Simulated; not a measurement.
# How long does r²SCAN take for MgRe2MnH2O10?

The system is a crystal of composition MgRe2MnH2O10. A run at the r²SCAN level (16 atoms, 4×4×4 k mesh) needed 4.5 min, on 1 thread of an Arm Neoverse V2. Every run below took under five minutes.

Cell: 16 atoms, space group C2/m, edges of 8.099, 8.099 and 5.993 Å, angles of 107.7°, 107.7° and 41.6°, 15.43 Å³ per atom. Single points with forces, stress, populations and field gradients, run with an electronic-structure code. Settings: a 4×4×4 k mesh; spin-polarised. Hardware for each run: 1 thread of an Arm Neoverse V2.

| Method | Basis | Gap (eV) | Pressure (GPa) | Largest force (eV/Å) | Net moment (μB) | Wall time |
| --- | --- | --- | --- | --- | --- | --- |
| PBE | PAW, 420 eV | 1.37 | −2.5 | 0.755 | 5.00 | 2.1 min |
| r²SCAN | PAW, 500 eV | 1.76 | −6.3 | 1.575 | 5.00 | 4.5 min |

No cost ratio is given, since the runs differ in settings. The forces show that the atoms are well away from equilibrium.

The r²SCAN run was launched with `dft run input.yaml --threads 1 --pin off --max-ram 3072MiB --backend cpu --events-out ev --progress --plain --runs-dir out`.

Times are wall-clock times, each measured once on a shared host, where other jobs can slow it. The program was a development build of December 2026, and later builds may differ in speed. With spin, its times can include a search for a lower state. Gaps are read on the k mesh, which can miss the band edges. The results hold for the settings shown, and need not be converged.
